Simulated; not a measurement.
# The cost of calculations on Hf2S4

Hf2S4 has 6 atoms, and is taken here with a charge of −1 and with spin multiplicity 2. A run at the RPA@PBE/def2-TZVPD level (270 basis functions) took 22 s, on 4 threads of an Arm Neoverse V2, building on an earlier run.

Neighbour distances: Hf–Hf 2.78 Å, Hf–S 2.29 to 2.56 Å. Single points, computed with an electronic-structure code. Settings: def2-TZVPD (270 functions); unrestricted; no search from other starts; core potential; started from an earlier run. Hardware for each run: 4 threads of an Arm Neoverse V2.

| Method | Energy (hartree) | Correlation energy (hartree) | Wall time | Notes |
| --- | --- | --- | --- | --- |
| PBE-D4 | −1688.62616 | – | 11 s | also forces |
| r²SCAN-D4 | −1689.19642 | – | 28 s |  |
| PBE0-D4 | −1688.67590 | – | 23 s |  |
| r²SCAN0-D4 | −1689.08467 | – | 38 s |  |
| ωB97X-V | −1688.92825 | – | 52 s |  |
| B2PLYP | −1688.51217 | – | 23 s | 20 frozen orbitals |
| MP2 | −1686.75680 | −1.26132 | 13 s | 20 frozen orbitals |
| RPA@PBE | −1687.32306 | −1.94473 | 22 s | 20 frozen orbitals |

No ratio to PBE-D4 is drawn for the higher levels, since the runs differ in settings.

The RPA@PBE run was launched with `dft run in.yaml --threads 4 --pin off --events-out ev --progress --plain --max-ram 4787MiB`.

Each time is the wall time of a single run on a host shared with other jobs, which makes it rough. The times of the program are those of a development build of December 2026. The results hold for the settings shown, and need not be converged.
